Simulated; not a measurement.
How long does CCSDT(Q) take for CrH?

CrH has 2 atoms, and is taken here with a charge of +1 and with spin multiplicity 3, which need not be its ground state. A run at the CCSDT(Q)/def2-SVP level (36 basis functions) needed 2.6 min, on 1 thread of an Arm Neoverse N1. Every run below took under five minutes.

Neighbour distances: Cr–H 1.56 Å. Single points, computed with an electronic-structure code. Settings: def2-SVP (36 functions). Each run used 1 thread of an Arm Neoverse N1.

Method     Energy (hartree)  Correlation energy (hartree)  Wall time  Notes
PBE        −1044.29324       –                             18 s       unrestricted
r²SCAN     −1044.51249       –                             36 s       unrestricted; also forces
HF         −1043.41121       –                             6.0 s      unrestricted
B3LYP      −1044.55766       –                             17 s       unrestricted
CAM-B3LYP  −1044.57809       –                             22 s       unrestricted
PBE0       −1044.32073       –                             16 s       unrestricted; also forces
B2PLYP     −1044.24999       –                             27 s       9 frozen orbitals; unrestricted
RPA@PBE    −1043.57004       −0.19306                      19 s       9 frozen orbitals; unrestricted
CCSDT(Q)   −1043.47454       −0.10456                      2.6 min    9 frozen orbitals; restricted open-shell

No ratio to PBE is drawn for the higher levels, because of different settings or searches for a lower state. ⟨S²⟩ of the unrestricted determinant reaches 3.03, against 2.00 for a pure spin state. The T1 diagnostic reaches 0.076, so coupled cluster is less dependable here than usual.

The CCSDT(Q) run was launched with:
    dft run in.yaml --threads 1 --pin off --events-out ev --progress --plain --max-ram 2393MiB

Times are wall-clock times, each measured once on a host shared with other jobs, which makes it rough. The program was a development build of December 2026, and later builds may differ in speed. Unless noted, its times include a search for a lower state from other starts. The results hold for the settings shown, and need not be converged.
